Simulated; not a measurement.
# What PBE and PBE0 cost for Mg7O7

Mg7O7 has 14 atoms, and is taken here with a charge of −1 and with spin multiplicity 2. A run at the PBE0-D4/def2-SVP level (224 basis functions) needed 21 s, on 4 threads of an Arm Neoverse V2. Every run below took under a minute.

Neighbour distances: Mg–Mg 3.41 to 3.46 Å, Mg–O 1.81 to 1.82 Å. Single points, computed with an electronic-structure code. Settings: def2-SVP (224 functions); unrestricted; no search from other starts. Each one ran with 4 threads of an Arm Neoverse V2.

| Method | Energy (hartree) | Wall time | Notes |
| --- | --- | --- | --- |
| PBE-D4 | −1925.45458 | 13 s | started from an earlier run |
| B97M-V | −1926.33604 | 58 s | started from an earlier run |
| PBE0-D4 | −1925.53112 | 21 s |  |

No ratio to PBE-D4 is drawn for B97M-V or PBE0-D4, because of different settings or a start from an earlier run. The highest filled level lies above zero in at least one run, where the extra charge is then held only by the finite basis.

The PBE0-D4 run was launched with `dft run in.yaml --threads 4 --pin off --events-out ev --progress --plain --max-ram 6963MiB`.

Each time is the wall time of a single run on a host shared with other jobs, which makes it rough. The times of the program are those of a development build of December 2026. Results belong to these settings; their convergence is not shown here.
